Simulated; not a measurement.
# How long does CCSD(T) take for C5H3NOS?

C5H3NOS (SMILES c1nc2sccc2o1) has 11 atoms, and is taken here as neutral and with spin multiplicity 1. A run at the CCSD(T)/def2-SVP level (131 basis functions) took 22 s, on 4 threads of an Arm Neoverse V1. Every run below took under a minute.

Neighbour distances include: C–S 1.73 to 1.75 Å, C–O 1.36 to 1.37 Å, C–N 1.30 to 1.37 Å, C–C 1.38 to 1.41 Å. Single points, computed with an electronic-structure code. Hardware for each run: 4 threads of an Arm Neoverse V1.
- MP2 (def2-TZVPP, 301 functions; 12 frozen orbitals): 9.0 s; energy −719.39158 hartree, correlation energy −1.37978 hartree
- CCSD(T) (def2-SVP, 131 functions; 12 frozen orbitals): 22 s; energy −718.69942 hartree, correlation energy −1.19555 hartree

No ratio is drawn from the two times, since the runs differ in settings.

Another geometry was used too. Neighbour distances include: C–S 1.71 to 1.74 Å, C–O 1.35 Å, C–N 1.29 to 1.36 Å, C–C 1.36 to 1.41 Å. Single point, run with an electronic-structure code. Settings: def2-SVP (131 functions); no search from other starts. r²SCAN-D4 took 2.1 s on 4 threads of an Arm Neoverse V1. Result: energy −719.90999 hartree.

The CCSD(T)/def2-SVP run was launched with `dft run input.yaml --threads 4 --pin off --max-ram 7830MiB --events-out events.jsonl --progress --plain --runs-dir runs`.

Times are wall-clock times, each measured once on a host shared with other jobs, which makes it rough. The times of the program are those of a development build of December 2026. Unless noted, its times include a search for a lower state from other starts. The results hold for the settings shown, and need not be converged.
